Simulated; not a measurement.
# C2H5NTe: results and run times by method

C2H5NTe (SMILES N=CC[TeH]) has 9 atoms, and is taken here as neutral and with spin multiplicity 1. A run at the CCSD(T)/def2-TZVPP level (213 basis functions) needed 2.0 min, on 4 threads of an Arm Neoverse V1. Every run below took under five minutes.

Neighbour distances include: C–Te 2.16 Å, C–N 1.27 Å, C–C 1.48 Å, Te–H 1.66 Å. Single points, computed with an electronic-structure code. Settings: core potential. Hardware for each run: 4 threads of an Arm Neoverse V1.

| Method | Basis | Energy (hartree) | Correlation energy (hartree) | HOMO–LUMO gap (eV) | Dipole (D) | Wall time | Notes |
| --- | --- | --- | --- | --- | --- | --- | --- |
| LDA | def2-TZVPP (213 functions) | −400.44056 | – | 3.23 | – | 1.0 s |  |
| BLYP-D4 | def2-TZVPP (213 functions) | −401.92967 | – | 3.24 | – | 1.7 s |  |
| B97M-V | def2-TZVPP (213 functions) | −402.00274 | – | 3.77 | – | 7.5 s |  |
| r²SCAN-D4 | def2-TZVPP (213 functions) | −402.04549 | – | 3.70 | 1.90 | 4.0 s | also forces |
| HSE06-D4 | def2-TZVPP (213 functions) | −401.86519 | – | 4.45 | – | 2.7 s |  |
| PBE0-D4 | def2-TZVPP (213 functions) | −401.87483 | – | 5.21 | – | 2.4 s |  |
| r²SCANh-D4 | def2-TZVPP (213 functions) | −402.02692 | – | 4.41 | – | 4.0 s |  |
| B2PLYP | def2-TZVPP (213 functions) | −401.72710 | – | – | – | 4.6 s | 7 frozen orbitals |
| MP2 | def2-QZVPP (403 functions) | −401.32656 | −1.19924 | – | – | 16 s | 7 frozen orbitals |
| RPA@PBE | def2-TZVPP (213 functions) | −401.54867 | −1.47429 | – | – | 6.0 s | 7 frozen orbitals |
| CCSD(T) | def2-TZVPP (213 functions) | −401.16181 | −1.04260 | – | – | 2.0 min | 7 frozen orbitals |

On like hardware and at like settings, B2PLYP/def2-TZVPP took about 4.6 times as long as LDA/def2-TZVPP, RPA@PBE/def2-TZVPP about 6.0 times and CCSD(T)/def2-TZVPP about 120 times. No ratio to LDA/def2-TZVPP is drawn for r²SCAN-D4/def2-TZVPP or MP2/def2-QZVPP, since the runs differ in settings.

The CCSD(T)/def2-TZVPP run was launched with `dft run in.yaml --threads 4 --pin off --events-out ev --progress --plain --max-ram 10444MiB`.

Times are wall-clock times, each measured once on a shared host, where other jobs can slow it. The times of the program are those of a development build of December 2026. Unless noted, its times include a search for a lower state from other starts. The results hold for the settings shown, and need not be converged.
